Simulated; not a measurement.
# CH2FLiO at 3 levels of theory: results, times and hardware

CH2FLiO (SMILES C=[O+][Li-][F]) has 6 atoms, and is taken here as neutral and with spin multiplicity 1. A run at the CCSD(T)/def2-TZVPP level (140 basis functions) needed 18 s, on 2 threads of an Arm Neoverse V1. Every run below took under a minute.

Neighbour distances: C–O 1.22 Å, Li–F 1.61 Å, Li–O 1.96 Å, C–H 1.11 Å. Single points, run with an electronic-structure code. Hardware for each run: 2 threads of an Arm Neoverse V1.
- PBE0 (def2-TZVPD, 152 functions; also forces): 2.0 s; energy −221.80183 hartree, HOMO–LUMO gap 5.78 eV, dipole 4.05 D
- CCSD(T) (def2-TZVPP, 140 functions; 3 frozen orbitals): 18 s; energy −221.66909 hartree, correlation energy −0.73584 hartree

No ratio is drawn from the two times, since the runs differ in settings.

Another geometry was used too. Neighbour distances: C–O 1.20 Å, Li–F 1.54 Å, Li–O 1.84 Å, C–H 1.10 Å. Single point, run with an electronic-structure code. Settings: def2-SVP (61 functions); no search from other starts. r²SCAN-D4 took 0.99 s on 2 threads of an Arm Neoverse V1. Result: energy −221.65411 hartree.

The CCSD(T)/def2-TZVPP run was launched with `dft run input.yaml --threads 2 --pin off --max-ram 4350MiB --events-out events.jsonl --progress --plain --runs-dir runs`.

Each time is the wall time of a single run on a shared host, where other jobs can slow it. The program was a development build of December 2026, and later builds may differ in speed. Unless noted, its times include a search for a lower state from other starts. The results hold for the settings shown, and need not be converged.
